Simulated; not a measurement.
What PBEsol and HSE06 cost for NaMg31Te32

The system is a supercell of composition NaMg31Te32 with a charge of +1 per cell. A run at the HSE06 level (64 atoms, 1×1×1 shifted k mesh) finished in 2.5 min, on one NVIDIA GB300 GPU and 8 threads of an Arm Neoverse V2. Every run below took under five minutes.

Cell: 64 atoms, edges of 12.878 Å, angles of 90°, 33.37 Å³ per atom. Single point with forces, populations and analysis of states, computed with an electronic-structure code. Settings: plane waves to 420 eV with PAW; a 1×1×1 shifted k mesh; spin-polarised; symmetry off. HSE06 took 2.5 min on one NVIDIA GB300 GPU and 8 threads of an Arm Neoverse V2. Result: largest force 0.120 eV/Å.

At one k point in this cell, the results of HSE06 may be off.

Starting cell: 64 atoms, edges of 12.878 Å, angles of 90°, 33.37 Å³ per atom. Its atoms' positions may differ from those above. Relaxation of the atoms, computed with an electronic-structure code. Further output: populations. Settings: plane waves to 420 eV with PAW; a 1×1×1 shifted k mesh; spin-polarised; symmetry off. PBEsol took 24 s on one NVIDIA GB300 GPU and 8 threads of an Arm Neoverse V2. Result: gap 0.13 eV, net moment 1.99 μB.

The HSE06 run was launched with:
    dft run in.yaml --threads 8 --pin off --max-ram 118750MiB --runs-dir r --events-out ev --progress --plain --backend cuda --devices 0,

Times are wall-clock times, each measured once on a shared host, where other jobs can slow it. Other jobs may have used the GPU too. The program was a development build of December 2026, and later builds may differ in speed. With spin, its times can include a search for a lower state. Gaps lie between the cell's highest filled and lowest empty level on the k mesh. Results belong to these settings; their convergence is not shown here.
